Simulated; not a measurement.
# CH7BFGaSi: results and run times by method

CH7BFGaSi has 12 atoms, and is taken here with a charge of +1 and with spin multiplicity 2. A run at the PBE0-DH/cc-pVTZ level (265 basis functions) needed 23 s, on 4 threads of an Arm Neoverse V2.

Neighbour distances include: Ga–B 2.12 Å, Si–C 1.89 Å, B–F 1.34 Å, B–C 1.55 Å. Single points, computed with an electronic-structure code. Settings: unrestricted. Each one ran with 4 threads of an Arm Neoverse V2.
- B3LYP-D3(BJ)-ATM (ANO-RCC-VTZP, 265 functions; no search from other starts; density fitting; also forces): 11 s; energy −2400.99094 hartree
- PBE0-DH (cc-pVTZ, 265 functions; 17 frozen orbitals): 23 s; energy −2380.45357 hartree

No cost ratio is given, since the runs differ in settings.

The PBE0-DH/cc-pVTZ run was launched with `dft run in.yaml --threads 4 --pin off --events-out ev --progress --plain --max-ram 10444MiB`.

Times are wall-clock times, each measured once on a shared host, where other jobs can slow it. The program was a development build of December 2026, and later builds may differ in speed. Unless noted, its times include a search for a lower state from other starts. The results hold for the settings shown, and need not be converged.
